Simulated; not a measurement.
# What PBE and r²SCAN cost for CaHf7O15

The system is a periodic cell of composition CaHf7O15. A relaxation of cell and atoms at the r²SCAN level (23 atoms, 2×4×4 k mesh) took 1.7 min, on 8 threads of an AMD EPYC 9R45 (Zen 5).

Starting cell: 23 atoms, space group P1, edges of 10.439, 5.005 and 5.033 Å, angles of 90°, 11.43 Å³ per atom. Relaxations of cell and atoms, computed with an electronic-structure code. Settings: a 2×4×4 k mesh; no spin polarisation.
- PBE (plane waves to 420 eV with PAW (an earlier set)): 3.0 min on 8 threads of an Intel Xeon Platinum 8175M (Skylake); relaxed volume 12.05 Å³/atom, gap 3.81 eV
- PBEsol (plane waves to 420 eV with PAW (an earlier set)): 2.1 min on 8 threads of an Intel Xeon Platinum 8175M (Skylake); relaxed volume 11.61 Å³/atom, gap 3.65 eV
- r²SCAN (plane waves to 500 eV with PAW (an earlier set)): 1.7 min on 8 threads of an AMD EPYC 9R45 (Zen 5); relaxed volume 11.74 Å³/atom, gap 4.27 eV

No ratio to PBE is drawn for r²SCAN, since the runs differ in hardware and settings.

The r²SCAN run was launched with `dft run input.yaml --threads 8 --pin off --max-ram 24576MiB --backend cpu --events-out ev --progress --plain --runs-dir out`.

Times are wall-clock times, each measured once on a host shared with other jobs, which makes it rough. The times of the program are those of a development build of December 2026. Gaps are read on the k mesh, which can miss the band edges. Results belong to these settings; their convergence is not shown here.
